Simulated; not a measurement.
# Timings for SnPNH3: HF and r²SCAN

SnPNH3 (SMILES N=[P][SnH2]) has 6 atoms, and is taken here as neutral and with spin multiplicity 2. A run at the r²SCAN-D4/def2-SVP level (73 basis functions) finished in 5.4 s, on 1 thread of an Arm Neoverse V2. Every run below took under ten seconds.

Neighbour distances: Sn–P 2.63 Å, P–N 1.52 Å, Sn–H 1.80 to 1.89 Å, N–H 1.01 Å. Single points, run with an electronic-structure code. Settings: unrestricted. Each one ran with 1 thread of an Arm Neoverse V2.

| Method | Basis | Energy (hartree) | Wall time | Notes |
| --- | --- | --- | --- | --- |
| r²SCAN-D4 | def2-SVP (73 functions) | −611.99284 | 5.4 s | no search from other starts; core potential |
| HF | STO-3G (44 functions) | −6355.53996 | 7.5 s |  |

No ratio is drawn from the two times, since the runs differ in settings. ⟨S²⟩ of the unrestricted determinant reaches 1.32, against 0.75 for a pure spin state.

The r²SCAN-D4/def2-SVP run was launched with `dft run input.yaml --threads 1 --pin off --max-ram 2610MiB --events-out events.jsonl --progress --plain --runs-dir runs`.

Each time is the wall time of a single run on a host shared with other jobs, which makes it rough. The program was a development build of December 2026, and later builds may differ in speed. Unless noted, its times include a search for a lower state from other starts. The results hold for the settings shown, and need not be converged.
